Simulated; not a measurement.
# Timings for CAlGe: PBE, CCSDT(Q) and more

CAlGe has 3 atoms, and is taken here as neutral and with spin multiplicity 2. A run at the CCSDT(Q)/cc-pVTZ level (107 basis functions) finished in 31 s, on one NVIDIA H100 GPU and 2 threads of an AMD EPYC 7R13 (Zen 3). Every run below took under a minute.

Neighbour distances: Ge–C 1.74 Å, Al–C 1.81 Å. Single points, computed with an electronic-structure code. Settings: cc-pVTZ (107 functions).

| Method | Energy (hartree) | Correlation energy (hartree) | Dipole (D) | Wall time | Hardware | Notes |
| --- | --- | --- | --- | --- | --- | --- |
| LDA | −2352.92483 | – | – | 1.9 s | 1 × NVIDIA H100 + 2 threads, AMD EPYC 7R13 (Zen 3) | unrestricted |
| PBE | −2356.98316 | – | – | 2.4 s | 1 × NVIDIA H100 + 2 threads, AMD EPYC 7R13 (Zen 3) | unrestricted |
| r²SCAN | −2357.41478 | – | 2.24 | 4.0 s | 1 × NVIDIA H100 + 2 threads, AMD EPYC 7R13 (Zen 3) | unrestricted; also forces |
| HF | −2355.09327 | – | – | 30 s | 1 thread, AMD EPYC 7R13 (Zen 3) | unrestricted |
| B3LYP | −2357.54223 | – | – | 3.0 s | 1 × NVIDIA H100 + 2 threads, AMD EPYC 7R13 (Zen 3) | unrestricted |
| PBE0 | −2357.04612 | – | 2.25 | 2.9 s | 1 × NVIDIA H100 + 2 threads, AMD EPYC 7R13 (Zen 3) | unrestricted; also forces |
| ωB97M-V | −2357.32778 | – | 2.69 | 3.5 s | 1 × NVIDIA H100 + 2 threads, AMD EPYC 7R13 (Zen 3) | unrestricted; also forces |
| B2PLYP | −2356.91915 | – | – | 3.4 s | 1 × NVIDIA H100 + 2 threads, AMD EPYC 7R13 (Zen 3) | 20 frozen orbitals; unrestricted |
| RPA@PBE | −2355.55615 | −0.51852 | – | 4.5 s | 1 × NVIDIA H100 + 2 threads, AMD EPYC 7R13 (Zen 3) | 20 frozen orbitals; unrestricted |
| CCSD(T) | −2355.41743 | −0.33627 | – | 25 s | 1 × NVIDIA H100 + 2 threads, AMD EPYC 7R13 (Zen 3) | 20 frozen orbitals; restricted open-shell; also forces |
| CCSDT(Q) | −2355.42168 | −0.33652 | – | 31 s | 1 × NVIDIA H100 + 2 threads, AMD EPYC 7R13 (Zen 3) | 20 frozen orbitals; unrestricted |

No ratio to PBE is drawn for the higher levels, because of different settings or searches for a lower state. Some correlated runs don't start from the lowest Hartree–Fock determinant. ⟨S²⟩ of the unrestricted determinant reaches 1.18, against 0.75 for a pure spin state. The T1 diagnostic reaches 0.060, so coupled cluster is less dependable here than usual.

The CCSDT(Q) run was launched with `dft run in.yaml --threads 2 --pin off --events-out ev --progress --plain --max-ram 16896MiB --backend cuda --devices 0, --max-vram 18GiB`.

Times are wall-clock times, each measured once on a shared host, where other jobs can slow it. Other jobs may have used the GPU too. The program was a development build of December 2026, and later builds may differ in speed. Unless noted, its times include a search for a lower state from other starts. Results belong to these settings; their convergence is not shown here.
